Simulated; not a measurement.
# The cost of calculations on CH6BISi

CH6BISi (SMILES C[SiH2]BI) has 10 atoms, and is taken here as neutral and with spin multiplicity 1. A run at the r²SCAN-D4/def2-SVP level (102 basis functions) finished in 1.4 s, on 2 threads of an Intel Xeon at 2.7 GHz. Every run below took under ten seconds.

Neighbour distances include: B–I 2.10 Å, Si–C 1.91 Å, B–Si 1.97 Å, Si–H 1.47 to 1.48 Å. Single points, run with an electronic-structure code. Hardware for each run: 2 threads of an Intel Xeon at 2.7 GHz.

| Method | Basis | Energy (hartree) | Wall time | Notes |
| --- | --- | --- | --- | --- |
| r²SCAN-D4 | def2-SVP (102 functions) | −653.66586 | 1.4 s | no search from other starts; core potential |
| HF | STO-3G (52 functions) | −7201.60192 | 0.53 s |  |

No ratio is drawn from the two times, since the runs differ in settings.

The r²SCAN-D4/def2-SVP run was launched with `dft run input.yaml --threads 2 --pin off --max-ram 4350MiB --events-out events.jsonl --progress --plain --runs-dir runs`.

Each time is the wall time of a single run on a shared host, where other jobs can slow it. The times of the program are those of a development build of December 2026. Unless noted, its times include a search for a lower state from other starts. Results belong to these settings; their convergence is not shown here.
